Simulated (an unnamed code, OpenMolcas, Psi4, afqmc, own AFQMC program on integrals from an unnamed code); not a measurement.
# What PBE and CCSD(T) cost for SiH2

SiH2 has 3 atoms, and is taken here with a charge of +1 and with spin multiplicity 2. A run at the CCSD(T)/def2-QZVPP level (130 basis functions) finished in 13 s in the unnamed code, on one NVIDIA H100 GPU and 2 threads of an AMD EPYC 7R13 (Zen 3).

Neighbour distances: Si–H 1.53 Å. Single points, run with the unnamed code.

| Method | Basis | Energy (hartree) | Correlation energy (hartree) | Wall time | Hardware | Notes |
| --- | --- | --- | --- | --- | --- | --- |
| PBE | cc-pVDZ (28 functions) | −290.10445 | – | 0.45 s | 1 thread, Arm Neoverse V1 | unrestricted |
| r²SCAN | cc-pVDZ (28 functions) | −290.22722 | – | 1.1 s | 1 thread, Arm Neoverse V1 | unrestricted |
| HF | cc-pVDZ (28 functions) | −289.70845 | – | 0.12 s | 1 thread, Arm Neoverse V1 | unrestricted |
| B3LYP | cc-pVDZ (28 functions) | −290.28252 | – | 0.48 s | 1 thread, Arm Neoverse V1 | unrestricted |
| PBE0 | cc-pVDZ (28 functions) | −290.13402 | – | 0.45 s | 1 thread, Arm Neoverse V1 | unrestricted |
| ωB97M-V | cc-pVDZ (28 functions) | −290.23203 | – | 1.9 s | 1 thread, Arm Neoverse V1 | unrestricted |
| B2PLYP | cc-pVDZ (28 functions) | −290.13367 | – | 0.57 s | 1 thread, Arm Neoverse V1 | 5 frozen orbitals; unrestricted |
| RPA@PBE | cc-pVDZ (28 functions) | −289.85976 | −0.16179 | 0.54 s | 1 thread, Arm Neoverse V1 | 5 frozen orbitals; unrestricted |
| CCSD(T) | cc-pVDZ (28 functions) | −289.79510 | −0.08665 | 0.51 s | 1 thread, Arm Neoverse V1 | 5 frozen orbitals; unrestricted |
| CCSD(T) | def2-QZVPP (130 functions) | −289.83127 | −0.10554 | 13 s | 1 × NVIDIA H100 + 2 threads, AMD EPYC 7R13 (Zen 3) | 5 frozen orbitals; unrestricted |
| CCSDT | cc-pVDZ (28 functions) | −289.79570 | −0.08938 | 1.3 s | 1 thread, Arm Neoverse V1 | 5 frozen orbitals; restricted open-shell |
| CCSDT(Q) | cc-pVDZ (28 functions) | −289.79574 | −0.08729 | 2.4 s | 1 thread, Arm Neoverse V1 | 5 frozen orbitals; unrestricted |
| CCSDTQ | cc-pVDZ (28 functions) | −289.79574 | −0.08729 | 9.0 s | 1 thread, Arm Neoverse V1 | 5 frozen orbitals; unrestricted |
| full CI | cc-pVDZ (28 functions) | −289.79572 | – | 1.3 s | 1 thread, Arm Neoverse V1 | 5 frozen orbitals; restricted open-shell |

No ratio to PBE/cc-pVDZ is drawn for the higher levels, because of different hardware or settings or searches for a lower state. CCSDTQ/cc-pVDZ lies 0.64 millihartree below CCSD(T)/cc-pVDZ.

Neighbour distances: Si–H 1.53 Å. Single points, computed with Psi4 1.11. Settings: aug-cc-pVTZ (96 functions); unrestricted.

| Method | Energy (hartree) | Correlation energy (hartree) | Notes |
| --- | --- | --- | --- |
| PBE | −290.11721 | – | also forces |
| r²SCAN | −290.24069 | – |  |
| HF | −289.72123 | – | also forces |
| B3LYP | −290.29631 | – |  |
| B2PLYP | −290.15131 | – | 5 frozen orbitals; density fitting for correlation |
| MP2 | −289.79952 | −0.07828 | 5 frozen orbitals |
| MP3 | −289.81522 | −0.09399 | 5 frozen orbitals |
| CCSD(T) | −289.82320 | −0.10197 | 5 frozen orbitals |

MP2 gives 77 % of the correlation energy of CCSD(T).

Another geometry was used too. Neighbour distances: Si–H 1.49 Å. Single point, computed with afqmc (an in-house AFQMC program). Settings: cc-pVDZ (28 functions); unrestricted; 5 correlated electrons; integrals made beforehand. AFQMC/HF (phaseless, with the HF trial state; statistical error 0.47 millihartree) result: energy −289.81240 hartree.

Neighbour distances: Si–H 1.53 Å. Single points, computed with OpenMolcas 26.06.

| Method | Basis | Energy (hartree) | Notes |
| --- | --- | --- | --- |
| PBE | aug-cc-pVTZ (96 functions) | −290.11722 | unrestricted |
| r²SCAN | aug-cc-pVTZ (96 functions) | −290.24072 | unrestricted |
| HF | aug-cc-pVTZ (96 functions) | −289.72123 | unrestricted |
| PBE0 | aug-cc-pVTZ (96 functions) | −290.14599 | unrestricted |
| CCSD(T) | 6-31G* (22 functions) | −289.75852 | 5 frozen orbitals; restricted open-shell |

The CCSD(T)/def2-QZVPP run was launched with `dft run in.yaml --threads 2 --pin off --events-out ev --progress --plain --max-ram 24576MiB --backend cuda --devices 0, --max-vram 18GiB`.

Each time is the wall time of a single run on a host shared with other jobs, which makes it rough. Other jobs may have used the GPU too. The times of the unnamed code are those of a development build of December 2026. Unless noted, its times include a search for a lower state from other starts. Results belong to these settings; their convergence is not shown here.
